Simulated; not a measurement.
# How long does CCSD(T) take for CH5FSSi?

CH5FSSi (SMILES FCS[SiH3]) has 9 atoms, and is taken here as neutral and with spin multiplicity 1. A run at the CCSD(T)/def2-TZVPP level (216 basis functions) finished in 96 s, on 2 threads of an Arm Neoverse V1.

Neighbour distances include: Si–S 2.14 Å, C–S 1.80 Å, C–F 1.37 Å, Si–H 1.48 to 1.49 Å. Single points, computed with an electronic-structure code. Each run used 2 threads of an Arm Neoverse V1.

| Method | Basis | Energy (hartree) | Correlation energy (hartree) | HOMO–LUMO gap (eV) | Dipole (D) | Wall time | Notes |
| --- | --- | --- | --- | --- | --- | --- | --- |
| BLYP-D4 | def2-TZVPP (216 functions) | −828.70521 | – | 5.38 | – | 2.7 s |  |
| revPBE-D4 | def2-TZVPP (216 functions) | −828.57052 | – | 5.46 | – | 2.5 s |  |
| B97M-V | def2-TZVPP (216 functions) | −828.51743 | – | 5.99 | – | 13 s |  |
| r²SCAN-D4 | def2-TZVPP (216 functions) | −828.61077 | – | 6.00 | 1.37 | 6.5 s | also forces |
| CAM-B3LYP-D4 | def2-TZVPP (216 functions) | −828.70569 | – | 9.86 | – | 4.2 s |  |
| HSE06-D4 | def2-TZVPP (216 functions) | −828.30796 | – | 6.74 | – | 4.0 s |  |
| PBE0-D4 | def2-TZVPP (216 functions) | −828.32894 | – | 7.52 | – | 3.9 s |  |
| PBE-QIDH | def2-TZVPP (216 functions) | −828.13504 | – | – | – | 7.0 s | 12 frozen orbitals |
| MP2 | def2-QZVPP (404 functions) | −827.58402 | −0.78508 | – | – | 24 s | 12 frozen orbitals |
| RPA@PBE | def2-TZVPP (216 functions) | −827.93247 | −1.21660 | – | – | 6.5 s | 12 frozen orbitals |
| CCSD(T) | def2-TZVPP (216 functions) | −827.57117 | −0.79887 | – | – | 96 s | 12 frozen orbitals |

With matching settings and hardware, PBE-QIDH/def2-TZVPP took about 2.6 times as long as BLYP-D4/def2-TZVPP, RPA@PBE/def2-TZVPP about 2.4 times and CCSD(T)/def2-TZVPP about 35 times. No ratio to BLYP-D4/def2-TZVPP is drawn for r²SCAN-D4/def2-TZVPP or MP2/def2-QZVPP, since the runs differ in settings.

The CCSD(T)/def2-TZVPP run was launched with `dft run in.yaml --threads 2 --pin off --events-out ev --progress --plain --max-ram 4352MiB`.

Each time is the wall time of a single run on a host shared with other jobs, which makes it rough. The program was a development build of December 2026, and later builds may differ in speed. Unless noted, its times include a search for a lower state from other starts. Results belong to these settings; their convergence is not shown here.
